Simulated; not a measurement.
What r²SCAN and PBE0 cost for C3H10O2SSi

C3H10O2SSi (SMILES CCC[Si](O)(O)S) has 17 atoms, and is taken here as neutral and with spin multiplicity 3, which need not be its ground state. A run at the PBE0/def2-SVPD level (237 basis functions) needed 17 s, on 4 threads of an Arm Neoverse V1.

Neighbour distances include: Si–S 2.17 Å, Si–O 1.67 to 1.68 Å, Si–C 1.87 Å, C–C 1.53 to 1.54 Å. Single point, computed with an electronic-structure code. Settings: def2-SVPD (237 functions); unrestricted. PBE0 took 17 s on 4 threads of an Arm Neoverse V1. Result: energy −957.45687 hartree.

Another geometry was used too. Neighbour distances include: Si–S 2.17 Å, Si–O 1.62 to 1.63 Å, Si–C 1.89 Å, C–C 1.52 to 1.53 Å. Single point, run with an electronic-structure code. Settings: def2-SVP (156 functions); unrestricted; no search from other starts. r²SCAN-D4 took 5.1 s on 4 threads of an Arm Neoverse V1. Result: energy −957.76903 hartree.

The PBE0/def2-SVPD run was launched with:
    dft run input.yaml --threads 4 --pin off --max-ram 7830MiB --events-out events.jsonl --progress --plain --runs-dir runs

Times are wall-clock times, each measured once on a shared host, where other jobs can slow it. The times of the program are those of a development build of December 2026. Unless noted, its times include a search for a lower state from other starts. Results belong to these settings; their convergence is not shown here.
